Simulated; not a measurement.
# Timings for CH3BFO: PBE, CCSD(T) and more

CH3BFO has 7 atoms, and is taken here with a charge of −1 and with spin multiplicity 1. A run at the CCSD(T)/aug-cc-pVDZ level (119 basis functions) needed 38 s, on 1 thread of an Intel Xeon Platinum 8375C (Ice Lake). Every run below took under a minute.

Neighbour distances: B–F 1.33 Å, B–O 1.34 Å, B–C 1.57 Å, C–H 1.09 Å. Single points, run with an electronic-structure code. Hardware for each run: 1 thread of an Intel Xeon Platinum 8375C (Ice Lake).

| Method | Basis | Energy (hartree) | Correlation energy (hartree) | HOMO–LUMO gap (eV) | Wall time | Notes |
| --- | --- | --- | --- | --- | --- | --- |
| PBE | aug-cc-pVDZ (119 functions) | −239.72662 | – | 1.72 | 7.2 s |  |
| SVWN5 | aug-cc-pVDZ (119 functions) | −238.17240 | – | 1.95 | 5.1 s |  |
| r²SCAN | aug-cc-pVDZ (119 functions) | −239.87473 | – | 2.38 | 11 s |  |
| HF | aug-cc-pVDZ (119 functions) | −238.73956 | – | 8.07 | 4.2 s |  |
| B3LYP | 6-31G* (66 functions) | −239.94055 | – | 6.74 | 2.8 s |  |
| PBE0 | aug-cc-pVDZ (119 functions) | −239.73500 | – | 3.50 | 8.1 s |  |
| MP2 | aug-cc-pVDZ (119 functions) | −239.39560 | −0.65603 | – | 4.8 s | 4 frozen orbitals |
| CCSD(T) | aug-cc-pVDZ (119 functions) | −239.43635 | −0.69679 | – | 38 s | 4 frozen orbitals |

With matching settings and hardware, PBE0/aug-cc-pVDZ took about 1.1 times as long as PBE/aug-cc-pVDZ, and MP2/aug-cc-pVDZ about 0.67 times. A ratio under one can come from fewer iterations or a quieter host. No ratio to PBE/aug-cc-pVDZ is drawn for r²SCAN/aug-cc-pVDZ, B3LYP/6-31G* or CCSD(T)/aug-cc-pVDZ, since the runs differ in settings. The highest filled level lies above zero in at least one run, where the extra charge is then held only by the finite basis. MP2/aug-cc-pVDZ gives 94 % of the correlation energy of CCSD(T)/aug-cc-pVDZ.

The CCSD(T)/aug-cc-pVDZ run was launched with `dft run job.yaml --threads 1 --pin off --max-ram 2610MiB --events-out events.jsonl --progress --plain --runs-dir runs`.

Each time is the wall time of a single run on a shared host, where other jobs can slow it. The program was a development build of December 2026, and later builds may differ in speed. Unless noted, its times include a search for a lower state from other starts. Results belong to these settings; their convergence is not shown here.
